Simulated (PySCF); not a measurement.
Timings for CH7F3Si3: CAM-B3LYP and BHandHLYP

CH7F3Si3 (SMILES FC(F)(F)[SiH2][SiH2][SiH3]) has 14 atoms, and is taken here as neutral and with spin multiplicity 1. An NMR calculation at the BHandHLYP/pcSseg-1 level (175 basis functions) finished in 22 s in PySCF, on 1 thread of an Arm Neoverse V1.

Neighbour distances: Si–Si 2.32 to 2.33 Å, Si–C 1.95 Å, C–F 1.35 Å, Si–H 1.46 to 1.47 Å. NMR calculations, run with PySCF 2.14.0 (with in-house routines). Settings: pcSseg-1 (175 functions); density fitting. Each run used 1 thread of an Arm Neoverse V1.

Method     Mean C shielding (ppm)  Mean H shielding (ppm)  HOMO–LUMO gap (eV)  Wall time  Notes
BHandHLYP  48.5                    28.29                   9.93                22 s       continuum solvent, chloroform
CAM-B3LYP  40.4                    28.12                   10.28               28 s       continuum solvent, cyclohexane

No ratio is drawn from the two times, since the runs differ in settings.

Times are wall-clock times, each measured once on a shared host, where other jobs can slow it. Results belong to these settings; their convergence is not shown here.
